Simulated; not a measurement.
# The cost of calculations on AlSi2PH6

AlSi2PH6 has 10 atoms, and is taken here as neutral and with spin multiplicity 3, which need not be its ground state. A run at the PBE0/def2-TZVPD level (226 basis functions) needed 14 s, on 2 threads of an Intel Xeon 6975P-C (Granite Rapids). Every run below took under a minute.

Neighbour distances include: Si–P 2.27 to 2.58 Å, Al–P 2.47 Å, Si–Si 2.29 Å, Al–Si 2.45 Å. Single point, computed with an electronic-structure code. Settings: def2-TZVPD (226 functions); unrestricted. PBE0 took 14 s on 2 threads of an Intel Xeon 6975P-C (Granite Rapids). Result: energy −1165.79812 hartree.

Neighbour distances include: Si–P 2.27 to 2.58 Å, Al–P 2.47 Å, Si–Si 2.29 Å, Al–Si 2.45 Å. Single point, computed with an electronic-structure code. Settings: def2-SVP (102 functions); unrestricted; no search from other starts. r²SCAN-D4 took 2.5 s on 2 threads of an Intel Xeon 6975P-C (Granite Rapids). Result: energy −1165.78124 hartree.

The PBE0/def2-TZVPD run was launched with `dft run input.yaml --threads 2 --pin off --max-ram 4350MiB --events-out events.jsonl --progress --plain --runs-dir runs`.

Times are wall-clock times, each measured once on a shared host, where other jobs can slow it. The times of the program are those of a development build of December 2026. Unless noted, its times include a search for a lower state from other starts. Results belong to these settings; their convergence is not shown here.
